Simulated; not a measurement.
# What PBE and CCSD(T) cost for C3H7F3GeO3

C3H7F3GeO3 has 17 atoms, and is taken here as neutral and with spin multiplicity 1. A run at the CCSD(T)/def2-SVP level (175 basis functions) took 1.9 min, on 8 threads of an AMD EPYC 7R43 (Zen 3). Every run below took under five minutes.

Neighbour distances include: Ge–O 1.76 to 1.77 Å, Ge–C 1.94 Å, C–F 1.33 to 1.35 Å, C–C 1.50 to 1.52 Å. Single points, run with an electronic-structure code. Each one ran with 8 threads of an AMD EPYC 7R43 (Zen 3).

| Method | Basis | Energy (hartree) | Dipole (D) | Wall time | Notes |
| --- | --- | --- | --- | --- | --- |
| LDA | def2-TZVPP | −2713.41460 | 0.80 | 3.0 s | also forces |
| PBE-D4 | def2-TZVPP | −2720.17209 | 0.76 | 4.2 s | also forces |
| B97M-V | def2-TZVPP | −2720.58483 | 0.77 | 14 s | also forces |
| r²SCAN-D4 | def2-TZVPP | −2720.84845 | 0.80 | 6.9 s | also forces |
| B3LYP-D4 | def2-TZVPP | −2721.21231 | 0.84 | 9.4 s | also forces |
| PBE0-D4 | def2-TZVPP | −2720.23584 | 0.83 | 9.5 s | also forces |
| ωB97M-V | def2-TZVPP | −2720.85233 | 0.82 | 17 s | also forces |
| B2PLYP | def2-TZVPP | −2720.37534 | – | 12 s |  |
| MP2 | def2-TZVPP | −2718.58088 | – | 9.8 s |  |
| CCSD(T) | def2-SVP (175 functions) | −2717.12857 | – | 1.9 min |  |

At the same numerical settings on the same kind of machine, r²SCAN-D4/def2-TZVPP took about 1.6 times as long as PBE-D4/def2-TZVPP, and ωB97M-V/def2-TZVPP about 4.0 times. No ratio to PBE-D4/def2-TZVPP is drawn for B2PLYP/def2-TZVPP, MP2/def2-TZVPP or CCSD(T)/def2-SVP, since the runs differ in settings.

The CCSD(T)/def2-SVP run was launched with `dft run input.yaml --threads 8 --pin off --max-ram 18432MiB --backend cpu --events-out ev --progress --plain --runs-dir out`.

Times are wall-clock times, each measured once on a host shared with other jobs, which makes it rough. The program was a development build of December 2026, and later builds may differ in speed. Unless noted, its times include a search for a lower state from other starts. The results hold for the settings shown, and need not be converged.
